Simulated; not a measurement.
# Timings for SrReO3: PBE and r²SCAN

The system is a crystal of composition SrReO3. A run at the r²SCAN level (10 atoms, 10×10×5 k mesh) needed 34 s, on 1 thread of an Intel Xeon Platinum 8581C (Emerald Rapids). Every run below took under a minute.

Cell: 10 atoms, space group Pm-3m, edges of 5.652, 5.652 and 7.994 Å, angles of 45°, 45° and 60°, 12.77 Å³ per atom. Single points with forces, stress and populations, run with an electronic-structure code. Settings: a 10×10×5 k mesh; spin-polarised. Hardware for each run: 1 thread of an Intel Xeon Platinum 8581C (Emerald Rapids).
- PBE (plane waves to 420 eV with PAW; also fields on a grid): 11 s; gap 0.47 eV, pressure −0.1 GPa
- r²SCAN (plane waves to 500 eV with PAW): 34 s; gap 1.31 eV, pressure −3.0 GPa

No cost ratio is given, since the runs differ in settings.

The r²SCAN run was launched with `dft run input.yaml --threads 1 --pin off --max-ram 2560MiB --backend cpu --events-out ev --progress --plain --runs-dir out`.

Times are wall-clock times, each measured once on a host shared with other jobs, which makes it rough. The program was a development build of December 2026, and later builds may differ in speed. Gaps are read on the k mesh, which can miss the band edges. Some runs may not have reached the lowest state. Results belong to these settings; their convergence is not shown here.
